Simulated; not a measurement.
# C3H8FGaO: results and run times by method

C3H8FGaO (SMILES CC[O][Ga]([CH3])[F]) has 14 atoms, and is taken here as neutral and with spin multiplicity 1. A run at the CCSD(T)/def2-TZVPP level (315 basis functions) finished in 6.0 s, on one NVIDIA H100 GPU and 2 threads of an AMD EPYC 7R13 (Zen 3).

Neighbour distances include: Ga–F 1.76 Å, Ga–O 1.77 Å, Ga–C 1.94 Å, C–O 1.41 Å. Single points, run with an electronic-structure code. Each run used one NVIDIA H100 GPU and 2 threads of an AMD EPYC 7R13 (Zen 3).

| Method | Basis | Energy (hartree) | Correlation energy (hartree) | HOMO–LUMO gap (eV) | Dipole (D) | Wall time | Notes |
| --- | --- | --- | --- | --- | --- | --- | --- |
| PBE-D4 | def2-TZVPP (315 functions) | −2218.62992 | – | 5.26 | 1.60 | 2.4 s | also forces |
| r²SCAN-D4 | def2-TZVPP (315 functions) | −2219.09843 | – | 5.92 | 1.63 | 2.9 s | also forces |
| PBE0-D4 | def2-TZVPP (315 functions) | −2218.68759 | – | 7.64 | – | 1.8 s |  |
| ωB97M-V | def2-TZVPP (315 functions) | −2219.03618 | – | 11.70 | 1.62 | 3.8 s | also forces |
| ωB97X-V | def2-TZVPP (315 functions) | −2218.98949 | – | 12.05 | – | 7.5 s |  |
| B2PLYP | def2-TZVPP (315 functions) | −2218.68085 | – | – | – | 2.8 s | 14 frozen orbitals |
| MP2 | def2-QZVPP (614 functions) | −2217.63629 | −1.56727 | – | – | 6.0 s | 14 frozen orbitals |
| CCSD(T) | def2-TZVPP (315 functions) | −2217.33517 | −1.32072 | – | – | 6.0 s | 14 frozen orbitals |

No ratio to PBE-D4/def2-TZVPP is drawn for the higher levels, because of different settings or a GPU on a shared host.

The CCSD(T)/def2-TZVPP run was launched with `dft run in.yaml --threads 2 --pin off --events-out ev --progress --plain --max-ram 22528MiB --backend cuda --devices 0, --max-vram 18GiB`.

Each time is the wall time of a single run on a host shared with other jobs, which makes it rough. Other jobs may have used the GPU too. The program was a development build of December 2026, and later builds may differ in speed. Unless noted, its times include a search for a lower state from other starts. The results hold for the settings shown, and need not be converged.
